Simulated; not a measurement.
# C4H6Br2N2Ni: results and run times by method

C4H6Br2N2Ni has 15 atoms, and is taken here with a charge of −1 and with spin multiplicity 2. A run at the PBE0-D4/def2-TZVP level (363 basis functions) finished in 15 s, on one NVIDIA H100 GPU and 2 threads of an AMD EPYC 7R13 (Zen 3).

Neighbour distances: Ni–Br 2.34 Å, Ni–C 1.86 Å, C–N 1.18 to 1.41 Å, C–H 1.11 Å. Single points, run with an electronic-structure code. Settings: def2-TZVP (363 functions); unrestricted; no search from other starts. Each run used one NVIDIA H100 GPU and 2 threads of an AMD EPYC 7R13 (Zen 3).
- PBE-D4 (started from an earlier run): 7.5 s; energy −6921.10066 hartree
- revPBE-D4 (started from an earlier run): 9.0 s; energy −6921.85124 hartree
- B97M-V (started from an earlier run): 14 s; energy −6921.14649 hartree
- r²SCAN-D4 (started from an earlier run): 11 s; energy −6922.23270 hartree
- PBE0-D4: 15 s; energy −6921.25985 hartree
- ωB97X-V (started from an earlier run): 13 s; energy −6921.69063 hartree

No ratio to PBE-D4 is drawn for the higher levels, because of different settings or a start from an earlier run. The highest filled level lies above zero in at least one run, where the extra charge is then held only by the finite basis.

The PBE0-D4 run was launched with `dft run in.yaml --threads 2 --pin off --events-out ev --progress --plain --max-ram 32768MiB --backend cuda --devices 0, --max-vram 18GiB`.

Each time is the wall time of a single run on a host shared with other jobs, which makes it rough. Other jobs may have used the GPU too. The program was a development build of December 2026, and later builds may differ in speed. The results hold for the settings shown, and need not be converged.
